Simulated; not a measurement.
How long does r²SCAN take for Si3H4BrF?

Si3H4BrF (SMILES F[SiH](Br)[Si][SiH3]) has 9 atoms, and is taken here as neutral and with spin multiplicity 1. A run at the r²SCAN-D4/def2-SVP level (120 basis functions) took 2.0 s, on 2 threads of an Intel Xeon Platinum 8375C (Ice Lake). Every run below took under ten seconds.

Neighbour distances: Si–Br 2.29 Å, Si–Si 2.30 to 2.33 Å, Si–F 1.62 Å, Si–H 1.46 to 1.47 Å. Single points, computed with an electronic-structure code. Hardware for each run: 2 threads of an Intel Xeon Platinum 8375C (Ice Lake).

Method     Basis                     Energy (hartree)  HOMO–LUMO gap (eV)  Wall time  Notes
r²SCAN-D4  def2-SVP (120 functions)  −3544.11479       1.58                2.0 s      no search from other starts
HF         STO-3G (54 functions)     −3501.84242       –                   0.41 s

No cost ratio is given, since the runs differ in settings.

The r²SCAN-D4/def2-SVP run was launched with:
    dft run input.yaml --threads 2 --pin off --max-ram 4350MiB --events-out events.jsonl --progress --plain --runs-dir runs

Each time is the wall time of a single run on a shared host, where other jobs can slow it. The program was a development build of December 2026, and later builds may differ in speed. Unless noted, its times include a search for a lower state from other starts. The results hold for the settings shown, and need not be converged.
